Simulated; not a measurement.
# CH2KO at 11 levels of theory: results, times and hardware

CH2KO has 5 atoms, and is taken here with a charge of +1 and with spin multiplicity 1. A run at the CCSD(T)/def2-TZVPPD level (147 basis functions) took 15 s, on 2 threads of an Arm Neoverse V1. Every run below took under a minute.

Neighbour distances: K–O 2.58 Å, C–O 1.21 Å, C–H 1.10 Å. Single points, computed with an electronic-structure code. Each one ran with 2 threads of an Arm Neoverse V1.

| Method | Basis | Energy (hartree) | Correlation energy (hartree) | HOMO–LUMO gap (eV) | Wall time | Notes |
| --- | --- | --- | --- | --- | --- | --- |
| BLYP-D4 | def2-TZVPPD (147 functions) | −714.30685 | – | – | 1.9 s |  |
| PBE-D4 | def2-TZVPPD (147 functions) | −713.97917 | – | – | 1.6 s |  |
| B97M-V | def2-TZVPPD (147 functions) | −714.15301 | – | – | 8.5 s |  |
| r²SCAN-D4 | def2-TZVPPD (147 functions) | −714.23166 | – | – | 3.4 s |  |
| HF | STO-3G (25 functions) | −705.40598 | – | – | 0.10 s |  |
| HSE06-D4 | def2-TZVPPD (147 functions) | −714.01582 | – | – | 2.2 s |  |
| PBE0-D4 | def2-TZVPPD (147 functions) | −714.02977 | – | 6.69 | 1.9 s |  |
| ωB97M-V | def2-TZVPPD (147 functions) | −714.26477 | – | – | 8.0 s |  |
| B2PLYP | def2-TZVPPD (147 functions) | −714.10129 | – | – | 3.5 s | 7 frozen orbitals |
| MP2 | def2-QZVPPD (265 functions) | −713.59260 | −0.62075 | – | 6.5 s | 7 frozen orbitals |
| CCSD(T) | def2-TZVPPD (147 functions) | −713.54053 | −0.58496 | – | 15 s | 7 frozen orbitals |

On like hardware and at like settings, ωB97M-V/def2-TZVPPD took about 5.2 times as long as PBE-D4/def2-TZVPPD, B2PLYP/def2-TZVPPD about 2.3 times and CCSD(T)/def2-TZVPPD about 9.7 times. No ratio to PBE-D4/def2-TZVPPD is drawn for MP2/def2-QZVPPD, since the runs differ in settings.

The CCSD(T)/def2-TZVPPD run was launched with `dft run in.yaml --threads 2 --pin off --events-out ev --progress --plain --max-ram 5222MiB`.

Times are wall-clock times, each measured once on a host shared with other jobs, which makes it rough. The times of the program are those of a development build of December 2026. Unless noted, its times include a search for a lower state from other starts. Results belong to these settings; their convergence is not shown here.
